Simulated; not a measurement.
# Timings for Hf2S4: PBE, HSE06 and more

The system is a sheet of composition Hf2S4. A run at the HSE06 level (6 atoms, 6×6×1 k mesh) took 8.2 min, on 4 threads of an Arm Neoverse V2. Every run below took under ten minutes.

Cell: 6 atoms, edges of 3.613, 3.613 and 42.297 Å, angles of 90°, 90° and 120°. Single points with forces, stress, bands on a path, DOS and populations, run with an electronic-structure code. Settings: no spin polarisation. Each run used 4 threads of an Arm Neoverse V2.

| Method | Basis | k mesh | Gap (eV) | Largest force (eV/Å) | Wall time | Notes |
| --- | --- | --- | --- | --- | --- | --- |
| PBE-D3(BJ) | PAW, 420 eV | 12×12×1 | 1.07 | 0.005 | 69 s | also Bader charges |
| r²SCAN | PAW, 500 eV | 12×12×1 | 1.41 | 0.200 | 2.0 min | also Bader charges and fields on a grid |
| HSE06 | PAW, 420 eV | 6×6×1 | 1.89 | 0.201 | 8.2 min |  |

No ratio to PBE-D3(BJ) is drawn for r²SCAN or HSE06, since the runs differ in settings.

The HSE06 run was launched with `dft run input.yaml --threads 4 --pin off --max-ram 8192MiB --backend cpu --events-out ev --progress --plain --runs-dir out`.

Times are wall-clock times, each measured once on a host shared with other jobs, which makes it rough. The times of the program are those of a development build of December 2026. Gaps are read on the k mesh, which can miss the band edges. Results belong to these settings; their convergence is not shown here.
